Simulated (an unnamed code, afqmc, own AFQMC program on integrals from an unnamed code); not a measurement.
# CH6ClGeSi at 9 levels of theory: results, times and hardware

CH6ClGeSi has 10 atoms, and is taken here as neutral and with spin multiplicity 2. A run at the CCSD(T)/def2-TZVPP level (247 basis functions) took 9.0 s in the unnamed code, on one NVIDIA H100 GPU and 1 thread of an AMD EPYC 7R13 (Zen 3).

Neighbour distances include: Ge–Si 2.39 Å, Si–Cl 2.09 Å, Si–C 1.88 Å, Ge–H 1.54 Å. Single points, run with the unnamed code. Settings: unrestricted. Each one ran with one NVIDIA H100 GPU and 1 thread of an AMD EPYC 7R13 (Zen 3).

| Method | Basis | Energy (hartree) | Correlation energy (hartree) | Wall time | Notes |
| --- | --- | --- | --- | --- | --- |
| PBE | def2-TZVP (189 functions) | −2867.75025 | – | 3.2 s |  |
| r²SCAN | def2-TZVP (189 functions) | −2868.37759 | – | 3.5 s |  |
| B3LYP | def2-TZVP (189 functions) | −2868.55245 | – | 3.0 s |  |
| PBE0 | def2-TZVP (189 functions) | −2867.88102 | – | 4.3 s |  |
| ωB97M-V | def2-TZVP (189 functions) | −2868.26650 | – | 8.0 s |  |
| B2PLYP | def2-TZVP (189 functions) | −2867.74883 | – | 3.6 s | 25 frozen orbitals |
| MP2 | def2-QZVPP (466 functions) | −2865.92779 | −0.63591 | 7.5 s | 25 frozen orbitals |
| CCSD(T) | def2-TZVPP (247 functions) | −2865.90310 | −0.67689 | 9.0 s | 25 frozen orbitals |

No ratio to PBE/def2-TZVP is drawn for the higher levels, because of different settings or searches for a lower state.

The geometry is the same as above. Single point, computed with afqmc (an in-house AFQMC program). Settings: def2-SVP (112 functions); unrestricted; 25 correlated electrons; integrals made beforehand; AFQMC/CISD (phaseless, with the CISD trial state; statistical error 0.33 millihartree) on one NVIDIA H100 GPU and 2 threads of an AMD EPYC 7R13 (Zen 3). Result: energy −2865.18675 hartree.

The CCSD(T)/def2-TZVPP run was launched with `dft run in.yaml --threads 1 --pin off --events-out ev --progress --plain --max-ram 16896MiB --backend cuda --devices 0, --max-vram 18GiB`.

Each time is the wall time of a single run on a shared host, where other jobs can slow it. Other jobs may have used the GPU too. The times of the unnamed code are those of a development build of December 2026. Unless noted, its times include a search for a lower state from other starts. Results belong to these settings; their convergence is not shown here.
